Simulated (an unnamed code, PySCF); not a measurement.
# C4H5OP at 4 levels of theory: results, times and hardware

C4H5OP (SMILES Cc1occp1) has 11 atoms, and is taken here as neutral and with spin multiplicity 1. A run at the CCSD(T)/def2-SVP level (113 basis functions) finished in 15 s in the unnamed code, on 2 threads of an Intel Xeon at 2.7 GHz.

Neighbour distances: C–P 1.73 to 1.79 Å, C–O 1.35 to 1.36 Å, C–C 1.36 to 1.49 Å, C–H 1.09 to 1.10 Å. Single points, computed with the unnamed code. Each one ran with 2 threads of an Intel Xeon at 2.7 GHz.
- MP2 (def2-TZVPP, 267 functions; 10 frozen orbitals): 12 s; energy −571.07607 hartree, correlation energy −1.02879 hartree
- CCSD(T) (def2-SVP, 113 functions; 10 frozen orbitals): 15 s; energy −570.57734 hartree, correlation energy −0.91029 hartree

No ratio is drawn from the two times, since the runs differ in settings.

Another geometry was used too. Neighbour distances: C–P 1.72 to 1.77 Å, C–O 1.33 to 1.34 Å, C–C 1.35 to 1.49 Å, C–H 1.07 to 1.09 Å. NMR calculation with field gradients, computed with PySCF 2.14.0 (with in-house routines). Settings: pcSseg-1 (134 functions); density fitting; PBE0. Result: mean C shielding 59.1 ppm, mean H shielding 26.96 ppm, HOMO–LUMO gap 5.90 eV.

Another geometry was used too. Neighbour distances: C–P 1.72 to 1.77 Å, C–O 1.34 Å, C–C 1.35 to 1.49 Å, C–H 1.07 to 1.09 Å. Single point, computed with the unnamed code. Settings: def2-SVP (113 functions); no search from other starts. r²SCAN-D4 took 2.7 s on 2 threads of an Intel Xeon at 2.7 GHz. Result: energy −571.55579 hartree.

The CCSD(T)/def2-SVP run was launched with `dft run input.yaml --threads 2 --pin off --max-ram 4350MiB --events-out events.jsonl --progress --plain --runs-dir runs`.

Times are wall-clock times, each measured once on a host shared with other jobs, which makes it rough. The unnamed code was a development build of December 2026, and later builds may differ in speed. Unless noted, its times include a search for a lower state from other starts. The results hold for the settings shown, and need not be converged.
